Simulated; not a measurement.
# Timings for Ti24TeO47: PBEsol and HSE06

The system is a supercell of composition Ti24TeO47. A run at the HSE06 level (72 atoms, 1×1×1 shifted k mesh) took 6.5 min, on 7 threads of an Arm Neoverse V2. Every run below took under ten minutes.

Starting cell: 72 atoms, edges of 9.183, 9.183 and 8.817 Å, angles of 90°, 10.33 Å³ per atom. Relaxation of the atoms, computed with an electronic-structure code. Further output: populations. Settings: plane waves to 420 eV with PAW; a 1×1×1 shifted k mesh; no spin polarisation; symmetry off. PBEsol took 2.7 min on 7 threads of an Arm Neoverse V2. Result: gap 1.06 eV.

Cell: 72 atoms, edges of 9.183, 9.183 and 8.817 Å, angles of 90°, 10.33 Å³ per atom. Its atoms' positions may differ from those above. Single point with forces, populations and analysis of states, computed with an electronic-structure code. Settings: plane waves to 420 eV with PAW; a 1×1×1 shifted k mesh; no spin polarisation; symmetry off. HSE06 took 6.5 min on 7 threads of an Arm Neoverse V2. Result: gap 2.11 eV, largest force 0.450 eV/Å.

The HSE06 run was launched with `dft run in.yaml --threads 7 --pin off --max-ram 13300MiB --runs-dir r --events-out ev --progress --plain`.

Times are wall-clock times, each measured once on a shared host, where other jobs can slow it. The times of the program are those of a development build of December 2026. Gaps lie between the cell's highest filled and lowest empty level on the k mesh. The 1×1×1 mesh is coarse, and a denser one would cost more. Results belong to these settings; their convergence is not shown here.
